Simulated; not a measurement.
# C4H3BrN2S: results and run times by method

C4H3BrN2S (SMILES BrC=Cc1ncns1) has 11 atoms, and is taken here as neutral and with spin multiplicity 1. A run at the CCSD(T)/def2-SVP level (149 basis functions) needed 56 s, on 4 threads of an Arm Neoverse V1. Every run below took under a minute.

Neighbour distances include: C–Br 1.88 Å, N–S 1.67 Å, C–S 1.75 Å, C–N 1.31 to 1.36 Å. Single points, run with an electronic-structure code. Each run used 4 threads of an Arm Neoverse V1.
- MP2 (def2-TZVPP, 318 functions; 20 frozen orbitals): 16 s; energy −3233.60186 hartree, correlation energy −1.47008 hartree
- CCSD(T) (def2-SVP, 149 functions; 20 frozen orbitals): 56 s; energy −3232.65415 hartree, correlation energy −1.28417 hartree

No ratio is drawn from the two times, since the runs differ in settings.

Another geometry was used too. Neighbour distances include: C–Br 1.87 Å, N–S 1.62 Å, C–S 1.76 Å, C–N 1.30 to 1.34 Å. Single point, computed with an electronic-structure code. Settings: def2-SVP (149 functions); no search from other starts. r²SCAN-D4 took 2.2 s on 4 threads of an Arm Neoverse V1. Result: energy −3235.24192 hartree.

The CCSD(T)/def2-SVP run was launched with `dft run input.yaml --threads 4 --pin off --max-ram 7830MiB --events-out events.jsonl --progress --plain --runs-dir runs`.

Times are wall-clock times, each measured once on a host shared with other jobs, which makes it rough. The times of the program are those of a development build of December 2026. Unless noted, its times include a search for a lower state from other starts. The results hold for the settings shown, and need not be converged.
